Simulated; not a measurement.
What HF and r²SCAN cost for CH7OSSi

CH7OSSi (SMILES CS[SiH2][OH2+]) has 11 atoms, and is taken here with a charge of +1 and with spin multiplicity 1. A run at the r²SCAN-D4/def2-SVP level (99 basis functions) took 1.8 s, on 2 threads of an Arm Neoverse V1.

Neighbour distances include: Si–S 2.10 Å, C–S 1.83 Å, Si–O 1.99 Å, Si–H 1.44 to 1.45 Å. Single points, run with an electronic-structure code. Hardware for each run: 2 threads of an Arm Neoverse V1.

Method     Basis                    Energy (hartree)  Wall time  Notes
r²SCAN-D4  def2-SVP (99 functions)  −804.57040        1.8 s      no search from other starts
HF         STO-3G (35 functions)    −793.97085        0.14 s

No cost ratio is given, since the runs differ in settings.

The r²SCAN-D4/def2-SVP run was launched with:
    dft run input.yaml --threads 2 --pin off --max-ram 4350MiB --events-out events.jsonl --progress --plain --runs-dir runs

Each time is the wall time of a single run on a shared host, where other jobs can slow it. The times of the program are those of a development build of December 2026. Unless noted, its times include a search for a lower state from other starts. The results hold for the settings shown, and need not be converged.
